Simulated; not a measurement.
# The cost of calculations on Hg2S3

Hg2S3 has 5 atoms, and is taken here as neutral and with spin multiplicity 1. A run at the CCSD(T)/def2-SVP level (118 basis functions) finished in 28 s, on 4 threads of an Arm Neoverse V1, building on an earlier run. Every run below took under a minute.

Neighbour distances: Hg–Hg 2.97 Å, Hg–S 2.46 to 2.50 Å, S–S 2.07 Å. Single points, run with an electronic-structure code. Settings: no search from other starts; core potential; started from an earlier run. Each one ran with 4 threads of an Arm Neoverse V1.

| Method | Basis | Energy (hartree) | Correlation energy (hartree) | HOMO–LUMO gap (eV) | Dipole (D) | Wall time | Notes |
| --- | --- | --- | --- | --- | --- | --- | --- |
| PBE-D4 | def2-TZVP (197 functions) | −1501.22361 | – | 1.17 | – | 2.7 s |  |
| r²SCAN-D4 | def2-TZVP (197 functions) | −1501.69880 | – | 1.35 | – | 7.5 s |  |
| PBE0-D4 | def2-TZVP (197 functions) | −1501.22108 | – | 2.69 | – | 6.5 s |  |
| ωB97M-V | def2-TZVP (197 functions) | −1501.39911 | – | 6.33 | 1.26 | 18 s | also forces |
| PBE-QIDH | def2-TZVP (197 functions) | −1500.57626 | – | – | – | 8.5 s | 15 frozen orbitals |
| MP2 | def2-TZVP (197 functions) | −1499.09463 | −1.41176 | – | – | 3.6 s | 15 frozen orbitals |
| RPA@PBE | def2-TZVP (197 functions) | −1499.57067 | −1.99851 | – | – | 7.0 s | 15 frozen orbitals |
| CCSD(T) | def2-SVP (118 functions) | −1498.38400 | −1.14568 | – | – | 28 s | 15 frozen orbitals |

No ratio to PBE-D4/def2-TZVP is drawn for the higher levels, because of different settings or a start from an earlier run.

The CCSD(T)/def2-SVP run was launched with `dft run in.yaml --threads 4 --pin off --events-out ev --progress --plain --max-ram 4787MiB`.

Each time is the wall time of a single run on a shared host, where other jobs can slow it. The program was a development build of December 2026, and later builds may differ in speed. The results hold for the settings shown, and need not be converged.
